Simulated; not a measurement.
# V2Ga5 at 3 levels of theory: results, times and hardware

The system is a crystal of composition V2Ga5. A relaxation of cell and atoms at the r²SCAN level (14 atoms, 4×4×14 k mesh) finished in 2.6 min, on 4 threads of an Intel Xeon 6975P-C (Granite Rapids).

Starting cell: 14 atoms, space group P4/mbm, edges of 8.968, 8.968 and 2.693 Å, angles of 90°, 15.47 Å³ per atom. Relaxations of cell and atoms, run with an electronic-structure code. Settings: a 4×4×14 k mesh; no spin polarisation.

| Method | Basis | Relaxed volume (Å³/atom) | Gap (eV) | Wall time | Hardware | Notes |
| --- | --- | --- | --- | --- | --- | --- |
| PBE | PAW, 420 eV | 15.47 | none | 5.3 min | 1 thread, AMD EPYC 7B13 (Zen 3) |  |
| PBEsol | PAW, 420 eV | 14.81 | none | 5.5 min | 4 threads, Arm Neoverse N1 | also fields on a grid |
| r²SCAN | PAW, 500 eV | 15.04 | none | 2.6 min | 4 threads, Intel Xeon 6975P-C (Granite Rapids) | also fields on a grid |

No ratio to PBE is drawn for r²SCAN, since the runs differ in hardware and settings.

The r²SCAN run was launched with `dft run input.yaml --threads 4 --pin off --max-ram 10240MiB --backend cpu --events-out ev --progress --plain --runs-dir out`.

Times are wall-clock times, each measured once on a shared host, where other jobs can slow it. The times of the program are those of a development build of December 2026. The results hold for the settings shown, and need not be converged.
